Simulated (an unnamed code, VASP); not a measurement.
How long does HSE06 take for BC63?

The system is a supercell of composition BC63 with a charge of −1 per cell. A run at the HSE06 level (64 atoms, 1×1×1 shifted k mesh) took 7.7 min in VASP, with 1 MPI rank on an Intel Xeon.

Cell: 64 atoms, edges of 7.108 Å, angles of 90°, 5.61 Å³ per atom. Single points with forces and populations, run with the unnamed code. Settings: no spin polarisation. Each one ran with one NVIDIA H100 GPU and 2 threads of an AMD EPYC 7R13 (Zen 3).

Method  Basis        k mesh         Gap (eV)  Largest force (eV/Å)  Notes
PBE     PAW, 420 eV  1×1×1 shifted  5.39      0.072                 symmetry off; also analysis of states
PBEsol  PAW, 420 eV  3×3×3          3.84      0.212
r²SCAN  PAW, 500 eV  1×1×1 shifted  5.71      0.121                 symmetry off; also analysis of states

No ratio to PBE is drawn for r²SCAN, since the runs differ in settings.

Cell: 64 atoms, edges of 7.108 Å, angles of 90°, 5.61 Å³ per atom. Its atoms' positions may differ from those above. Single points with forces and stress, computed with VASP 6.6.1. Settings: plane waves to 520 eV with PAW (B, C); a 1×1×1 shifted k mesh; no spin polarisation; symmetry off. Each one ran with 1 MPI rank on an Intel Xeon.

Method  Largest force (eV/Å)  Wall time  Notes
PBEsol  0.024                 1.8 min
HSE06   0.026                 7.7 min    PRECFOCK = Fast

At the same numerical settings on the same kind of machine, HSE06 took about 4.2 times as long as PBEsol. The time of HSE06 includes a first step with PBE, which took 1.7 min.

Each step of the HSE06 run was launched with:
    mpirun -np 1 vasp_std > vasp.out

Times are wall-clock times, each measured once on a shared host, where other jobs can slow it. The unnamed code was a development build of December 2026. Gaps lie between the cell's highest filled and lowest empty level on the k mesh. The 1×1×1 mesh is coarse, and a denser one would cost more. The results hold for the settings shown, and need not be converged.
